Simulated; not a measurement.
# Timings for CH5AlOSi: HF and r²SCAN

CH5AlOSi (SMILES C[Si](=O)[AlH2]) has 9 atoms, and is taken here as neutral and with spin multiplicity 1. A run at the r²SCAN-D4/def2-SVP level (89 basis functions) needed 1.6 s, on 2 threads of an Arm Neoverse V1. Every run below took under ten seconds.

Neighbour distances include: Al–Si 2.45 Å, Si–O 1.52 Å, Si–C 1.93 Å, Al–H 1.57 Å. Single points, run with an electronic-structure code. Each one ran with 2 threads of an Arm Neoverse V1.
- r²SCAN-D4 (def2-SVP, 89 functions; no search from other starts): 1.6 s; energy −647.85584 hartree
- HF (STO-3G, 33 functions): 0.12 s; energy −638.69113 hartree

No ratio is drawn from the two times, since the runs differ in settings.

The r²SCAN-D4/def2-SVP run was launched with `dft run input.yaml --threads 2 --pin off --max-ram 4350MiB --events-out events.jsonl --progress --plain --runs-dir runs`.

Times are wall-clock times, each measured once on a shared host, where other jobs can slow it. The program was a development build of December 2026, and later builds may differ in speed. Unless noted, its times include a search for a lower state from other starts. Results belong to these settings; their convergence is not shown here.
